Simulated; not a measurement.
# Timings for InBiO3: PBE and r²SCAN

The system is a crystal of composition InBiO3. A run at the r²SCAN level (5 atoms, 6×6×6 k mesh) finished in 4.0 s, on 2 threads of an AMD EPYC 7R43 (Zen 3). Every run below took under ten seconds.

Cell: 5 atoms, space group Pm-3m, edges of 4.127 Å, angles of 90°, 14.05 Å³ per atom. Single points with forces and stress, computed with an electronic-structure code. Settings: a 6×6×6 k mesh; no spin polarisation. Each one ran with 2 threads of an AMD EPYC 7R43 (Zen 3).
- PBE (plane waves to 420 eV with PAW; also bands on a path): 2.2 s; gap 0.03 eV, pressure 4.8 GPa
- r²SCAN (plane waves to 500 eV with PAW): 4.0 s; gap 0.30 eV, pressure 0.0 GPa

No ratio is drawn from the two times, since the runs differ in settings.

The r²SCAN run was launched with `dft run input.yaml --threads 2 --pin off --max-ram 3686MiB --backend cpu --events-out ev --progress --plain --runs-dir out`.

Each time is the wall time of a single run on a shared host, where other jobs can slow it. The times of the program are those of a development build of December 2026. Gaps are read on the k mesh, which can miss the band edges. Results belong to these settings; their convergence is not shown here.
